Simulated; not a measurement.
# Timings for GeAsH: PBE, CCSDT(Q) and more

GeAsH has 3 atoms, and is taken here as neutral and with spin multiplicity 3, which need not be its ground state. A run at the CCSDT(Q)/cc-pVDZ level (59 basis functions) needed 1.7 min, on 1 thread of an Arm Neoverse N1.

Neighbour distances: Ge–As 2.46 Å, As–H 1.53 Å. Single points, run with an electronic-structure code. Settings: cc-pVDZ (59 functions); unrestricted. Each run used 1 thread of an Arm Neoverse N1.

| Method | Energy (hartree) | Correlation energy (hartree) | Dipole (D) | Wall time | Notes |
| --- | --- | --- | --- | --- | --- |
| LDA | −4306.88888 | – | – | 9.5 s |  |
| PBE | −4312.70340 | – | – | 17 s |  |
| r²SCAN | −4313.32940 | – | 0.41 | 50 s | also forces |
| HF | −4310.05113 | – | – | 13 s |  |
| B3LYP | −4313.44436 | – | – | 19 s |  |
| PBE0 | −4312.82029 | – | 0.40 | 9.0 s | also forces |
| ωB97M-V | −4313.11305 | – | 0.43 | 39 s | also forces |
| B2PLYP | −4312.51409 | – | – | 11 s | 28 frozen orbitals |
| MP2 | −4310.19280 | −0.14176 | – | 3.5 s | 28 frozen orbitals; no search from other starts; density fitting; also forces |
| RPA@PBE | −4310.31054 | −0.29435 | – | 28 s | 28 frozen orbitals |
| CCSD(T) | −4310.23312 | −0.18199 | – | 62 s | 28 frozen orbitals; also forces |
| CCSDT(Q) | −4310.23472 | −0.18358 | – | 1.7 min | 28 frozen orbitals |

No ratio to PBE is drawn for the higher levels, because of different settings or searches for a lower state. CCSDT(Q) lies 1.60 millihartree below CCSD(T).

The CCSDT(Q) run was launched with `dft run in.yaml --threads 1 --pin off --events-out ev --progress --plain --max-ram 2393MiB`.

Each time is the wall time of a single run on a shared host, where other jobs can slow it. The program was a development build of December 2026, and later builds may differ in speed. Unless noted, its times include a search for a lower state from other starts. The results hold for the settings shown, and need not be converged.
